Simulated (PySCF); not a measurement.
# Timings for C3H5ClO: BLYP, G₀W₀@PBE0 and more

C3H5ClO (SMILES O=CCCCl) has 10 atoms, and is taken here as neutral and with spin multiplicity 1. A run at the G₀W₀@PBE0/def2-SVPD level (150 basis functions) finished in 38 s in PySCF, on 1 thread of an Intel Xeon Platinum 8488C (Sapphire Rapids).

Neighbour distances: C–Cl 1.78 Å, C–O 1.20 Å, C–C 1.50 to 1.52 Å, C–H 1.09 to 1.11 Å. NMR calculations, run with PySCF 2.14.0 (with in-house routines). Settings: pcSseg-1 (117 functions); density fitting.

| Method | Mean C shielding (ppm) | Mean H shielding (ppm) | HOMO–LUMO gap (eV) | Wall time | Hardware | Notes |
| --- | --- | --- | --- | --- | --- | --- |
| BLYP | 73.3 | 26.95 | 4.15 | 5.5 s | 1 thread, Arm Neoverse V1 | continuum solvent, chloroform |
| PBE0 | 86.0 | 27.07 | 6.85 | 9.7 s | 1 thread, Intel Xeon at 2.7 GHz |  |

No ratio is drawn from the two times, since the runs differ in hardware and settings.

Another geometry was used too. Neighbour distances: C–Cl 1.79 Å, C–O 1.20 Å, C–C 1.51 to 1.52 Å, C–H 1.09 to 1.11 Å. Single point, run with PySCF 2.14.0. Settings: def2-SVPD (150 functions). G₀W₀@PBE0 took 38 s on 1 thread of an Intel Xeon Platinum 8488C (Sapphire Rapids). Result: HOMO–LUMO gap 11.37 eV.

The GW gap is that between quasiparticle levels.

The G₀W₀@PBE0/def2-SVPD run was launched with `OMP_NUM_THREADS=1 python calc.py`.

Times are wall-clock times, each measured once on a host shared with other jobs, which makes it rough. Results belong to these settings; their convergence is not shown here.
